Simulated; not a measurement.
# What PBE and r²SCAN cost for AuCd3

The system is a crystal of composition AuCd3. A relaxation of cell and atoms at the r²SCAN level (4 atoms, 16×16×4 k mesh) finished in 10 min, on 1 thread of an Arm Neoverse V1.

Starting cell: 4 atoms, space group Cmmm, edges of 3.217, 3.217 and 9.961 Å, angles of 90°, 90° and 123°, 21.61 Å³ per atom. Relaxations of cell and atoms, computed with an electronic-structure code. Settings: no spin polarisation. Each one ran with 1 thread of an Arm Neoverse V1.
- PBE (plane waves to 420 eV with PAW; 18×18×6 mesh): 10 min; relaxed volume 21.62 Å³/atom, no gap
- r²SCAN (plane waves to 500 eV with PAW; 16×16×4 mesh): 10 min; relaxed volume 20.92 Å³/atom, no gap

No ratio is drawn from the two times, since the runs differ in settings.

The r²SCAN run was launched with `dft run input.yaml --threads 1 --pin off --max-ram 2560MiB --backend cpu --events-out ev --progress --plain --runs-dir out`.

Each time is the wall time of a single run on a shared host, where other jobs can slow it. The program was a development build of December 2026, and later builds may differ in speed. The results hold for the settings shown, and need not be converged.
